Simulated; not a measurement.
# Timings for MgSiH3O: PBE, CCSD(T) and more

MgSiH3O has 6 atoms, and is taken here as neutral and with spin multiplicity 2. A run at the CCSD(T)/def2-TZVPP level (147 basis functions) needed 97 s, on 2 threads of an Arm Neoverse V2.

Neighbour distances include: Mg–Si 2.59 Å, Si–O 1.82 Å, Mg–O 2.01 Å, Si–H 1.58 to 1.60 Å. Single points, run with an electronic-structure code. Settings: def2-TZVPP (147 functions); unrestricted. Each run used 2 threads of an Arm Neoverse V2.

| Method | Energy (hartree) | Correlation energy (hartree) | Wall time | Notes |
| --- | --- | --- | --- | --- |
| PBE-D4 | −566.28927 | – | 2.8 s |  |
| r²SCAN-D4 | −566.55221 | – | 8.0 s |  |
| B3LYP-D4 | −566.69204 | – | 4.2 s |  |
| PBE0-D4 | −566.33472 | – | 4.2 s |  |
| ωB97M-V | −566.57785 | – | 15 s |  |
| CCSD(T) | −565.80527 | −0.60314 | 97 s | 7 frozen orbitals |

No ratio to PBE-D4 is drawn for the higher levels, because of different settings or searches for a lower state.

The CCSD(T) run was launched with `dft run in.yaml --threads 2 --pin off --events-out ev --progress --plain --max-ram 4352MiB`.

Times are wall-clock times, each measured once on a host shared with other jobs, which makes it rough. The program was a development build of December 2026, and later builds may differ in speed. Unless noted, its times include a search for a lower state from other starts. The results hold for the settings shown, and need not be converged.
